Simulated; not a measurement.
# What PBE and CCSDT(Q) cost for RuCl

RuCl has 2 atoms, and is taken here with a charge of +1 and with spin multiplicity 1. A run at the CCSDT(Q)/def2-TZVPP level (98 basis functions) finished in 29 s, on one NVIDIA H100 GPU and 2 threads of an AMD EPYC 7R13 (Zen 3). Every run below took under ten minutes.

Neighbour distances: Ru–Cl 2.09 Å. Single points, run with an electronic-structure code. Settings: core potential.

| Method | Basis | Energy (hartree) | Correlation energy (hartree) | Wall time | Hardware | Notes |
| --- | --- | --- | --- | --- | --- | --- |
| LDA | def2-TZVPP (98 functions) | −553.07365 | – | 29 s | 1 thread, AMD EPYC 7R13 (Zen 3) | unrestricted |
| PBE | def2-TZVPP (98 functions) | −554.58786 | – | 52 s | 1 thread, AMD EPYC 7R13 (Zen 3) | unrestricted |
| r²SCAN | def2-TZVPP (98 functions) | −554.76018 | – | 86 s | 1 thread, AMD EPYC 7R13 (Zen 3) | unrestricted |
| HF | def2-TZVPP (98 functions) | −553.35128 | – | 54 s | 1 thread, AMD EPYC 7R13 (Zen 3) | unrestricted |
| B3LYP | def2-TZVPP (98 functions) | −554.79649 | – | 40 s | 1 thread, AMD EPYC 7R13 (Zen 3) | unrestricted |
| PBE0 | def2-TZVPP (98 functions) | −554.58708 | – | 34 s | 1 thread, AMD EPYC 7R13 (Zen 3) | unrestricted |
| ωB97M-V | def2-TZVPP (98 functions) | −554.63165 | – | 5.5 min | 1 thread, AMD EPYC 7R13 (Zen 3) | unrestricted |
| B2PLYP | def2-TZVPP (98 functions) | −554.43473 | – | 57 s | 1 thread, AMD EPYC 7R13 (Zen 3) | 9 frozen orbitals; unrestricted |
| RPA@PBE | def2-TZVPP (98 functions) | −553.94311 | −0.66671 | 55 s | 1 thread, AMD EPYC 7R13 (Zen 3) | 9 frozen orbitals; unrestricted |
| CCSD(T) | def2-TZVPP (98 functions) | −553.73207 | −0.45077 | 61 s | 1 thread, AMD EPYC 7R13 (Zen 3) | 9 frozen orbitals |
| CCSD(T) | def2-QZVPP (158 functions) | −553.78074 | −0.48292 | 19 s | 1 × NVIDIA H100 + 2 threads, AMD EPYC 7R13 (Zen 3) | 9 frozen orbitals |
| CCSDT(Q) | def2-TZVPP (98 functions) | −553.74091 | −0.45959 | 29 s | 1 × NVIDIA H100 + 2 threads, AMD EPYC 7R13 (Zen 3) | 9 frozen orbitals |

No ratio to PBE/def2-TZVPP is drawn for the higher levels, because of different hardware or settings or searches for a lower state. ⟨S²⟩ of the unrestricted determinant reaches 2.04, against 0.00 for a pure spin state. CCSDT(Q)/def2-TZVPP lies 8.84 millihartree below CCSD(T)/def2-TZVPP. The T1 diagnostic reaches 0.086, so coupled cluster is less dependable here than usual.

The CCSDT(Q)/def2-TZVPP run was launched with `dft run in.yaml --threads 2 --pin off --events-out ev --progress --plain --max-ram 16896MiB --backend cuda --devices 0, --max-vram 18GiB`.

Each time is the wall time of a single run on a host shared with other jobs, which makes it rough. Other jobs may have used the GPU too. The program was a development build of December 2026, and later builds may differ in speed. Unless noted, its times include a search for a lower state from other starts. The results hold for the settings shown, and need not be converged.
